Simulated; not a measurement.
# What HF and r²SCAN cost for C4H8B2S

C4H8B2S (SMILES BC1C=C[S+]2C[BH-]12) has 15 atoms, and is taken here as neutral and with spin multiplicity 1. A run at the r²SCAN-D4/def2-SVP level (142 basis functions) finished in 2.1 s, on 4 threads of an Arm Neoverse V1. Every run below took under ten seconds.

Neighbour distances include: C–S 1.78 to 1.84 Å, B–S 2.02 Å, C–C 1.32 to 1.49 Å, B–C 1.56 to 1.64 Å. Single points, computed with an electronic-structure code. Hardware for each run: 4 threads of an Arm Neoverse V1.
- r²SCAN-D4 (def2-SVP, 142 functions; no search from other starts): 2.1 s; energy −604.65259 hartree
- HF (STO-3G, 47 functions): 0.18 s; energy −596.18451 hartree

No cost ratio is given, since the runs differ in settings.

The r²SCAN-D4/def2-SVP run was launched with `dft run input.yaml --threads 4 --pin off --max-ram 7830MiB --events-out events.jsonl --progress --plain --runs-dir runs`.

Each time is the wall time of a single run on a shared host, where other jobs can slow it. The program was a development build of December 2026, and later builds may differ in speed. Unless noted, its times include a search for a lower state from other starts. The results hold for the settings shown, and need not be converged.
